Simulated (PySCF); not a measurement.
C7H8ClF: results and run times by method

C7H8ClF (SMILES FC12C=CC(C1)C(Cl)C2) has 17 atoms, and is taken here as neutral and with spin multiplicity 1. An NMR calculation at the PBE0/pcSseg-1 level (200 basis functions) finished in 30 s in PySCF, on 1 thread of an Arm Neoverse V2. Every run below took under five minutes.

Neighbour distances: C–Cl 1.79 Å, C–F 1.37 Å, C–C 1.33 to 1.55 Å, C–H 1.07 to 1.09 Å. NMR calculations, computed with PySCF 2.14.0 (with in-house routines). Settings: density fitting.

Method   Basis                         Mean C shielding (ppm)  Mean H shielding (ppm)  HOMO–LUMO gap (eV)  Wall time  Hardware                   Notes
KT3      ANO-RCC-VDZP (170 functions)  106.1                   28.29                   5.08                2.6 min    1 thread, Arm Neoverse V1  also field gradients
PBE0     pcSseg-1 (200 functions)      99.2                    28.19                   7.20                30 s       1 thread, Arm Neoverse V2  also field gradients
ωB97X-D  6-31G* (146 functions)        116.0                   29.04                   11.00               38 s       1 thread, Arm Neoverse V2

No ratio to KT3/ANO-RCC-VDZP is drawn for PBE0/pcSseg-1 or ωB97X-D/6-31G*, since the runs differ in hardware and settings.

Times are wall-clock times, each measured once on a shared host, where other jobs can slow it. The results hold for the settings shown, and need not be converged.
